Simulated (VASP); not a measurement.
# What PBE and HSE06 cost for CmSb

The system is a crystal of composition CmSb. A run at the HSE06 level (2 atoms, 6×6×6 k mesh) needed 43 min in VASP, with 4 MPI ranks on an Intel Xeon Platinum 8488C (Sapphire Rapids).

Cell: 2 atoms, space group Pm-3m, edges of 3.893 Å, angles of 90°, 29.49 Å³ per atom. Single points with populations, computed with VASP 6.6.1. Settings: a 6×6×6 k mesh; spin-polarised.
- PBE+U (plane waves to 500 eV with PAW (Cm, Sb); U = 4 eV on Cm): 48 s with 1 MPI rank on an Intel Xeon; no gap, pressure −1.6 GPa, net moment 7.47 μB
- HSE06 (plane waves to 400 eV with PAW (Cm, Sb)): 43 min with 4 MPI ranks on an Intel Xeon Platinum 8488C (Sapphire Rapids); no gap, pressure −2.9 GPa, net moment 7.12 μB

No cost ratio is given, since the runs differ in hardware and settings. The time of HSE06 includes a first step with PBE, which took 24 s.

Each step of the HSE06 run was launched with `mpirun -np 4 vasp_std > vasp.out`.

Times are wall-clock times, each measured once on a host shared with other jobs, which makes it rough. Some runs may not have reached the lowest state. The results hold for the settings shown, and need not be converged.
